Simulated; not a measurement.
How long does r²SCAN take for InI3?

InI3 has 4 atoms, and is taken here as neutral and with spin multiplicity 1. A run at the r²SCAN-D4/def2-SVP level (104 basis functions) took 2.0 s, on 1 thread of an Intel Xeon 6975P-C (Granite Rapids). Every run below took under ten seconds.

Neighbour distances: I–I 2.66 Å, In–I 2.80 Å. No bond of normal length joins InI and I2, which come within 3.71 Å. Single points, run with an electronic-structure code. Hardware for each run: 1 thread of an Intel Xeon 6975P-C (Granite Rapids).

Method     Basis                     Energy (hartree)  Wall time  Notes
r²SCAN-D4  def2-SVP (104 functions)  −1083.74567       2.0 s      no search from other starts; core potential
HF         STO-3G (108 functions)    −26235.02286      4.2 s

No ratio is drawn from the two times, since the runs differ in settings.

The r²SCAN-D4/def2-SVP run was launched with:
    dft run input.yaml --threads 1 --pin off --max-ram 2610MiB --events-out events.jsonl --progress --plain --runs-dir runs

Times are wall-clock times, each measured once on a shared host, where other jobs can slow it. The program was a development build of December 2026, and later builds may differ in speed. Unless noted, its times include a search for a lower state from other starts. The results hold for the settings shown, and need not be converged.
